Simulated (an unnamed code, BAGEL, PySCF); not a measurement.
# The cost of calculations on C2H4SSi

C2H4SSi (SMILES SC1=C[SiH2]1) has 8 atoms, and is taken here as neutral and with spin multiplicity 3, which need not be its ground state. A run at the MP2/6-311G** level (112 basis functions) took 35 s in PySCF, on 1 thread of an Arm Neoverse V1.

Neighbour distances include: C–S 1.72 Å, Si–C 1.80 to 1.81 Å, C–C 1.34 Å, S–H 1.34 Å. Single point, run with PySCF 2.14.0. Settings: 6-311G** (112 functions); unrestricted. MP2 (12 frozen orbitals) took 35 s on 1 thread of an Arm Neoverse V1. Result: energy −764.77781 hartree, correlation energy −0.48594 hartree.

The geometry is the same as above. Single point, computed with BAGEL 1.2.2. Settings: def2-SVP (84 functions); restricted open-shell; density fitting with qzvpp-jkfit; HF. Result: energy −764.02437 hartree, dipole 1.52 D.

Another geometry was used too. Neighbour distances include: C–S 1.90 Å, Si–C 1.60 to 1.80 Å, C–C 1.34 Å, S–H 1.33 Å. The geometry need not be a minimum. Single point, computed with the unnamed code. Settings: cc-pVTZ-DK (184 functions); unrestricted; wPBEh. Result: energy −767.50264 hartree.

The MP2/6-311G** run was launched with `OMP_NUM_THREADS=1 python run.py`.

Times are wall-clock times, each measured once on a host shared with other jobs, which makes it rough. The unnamed code was a development build of December 2026. The results hold for the settings shown, and need not be converged.
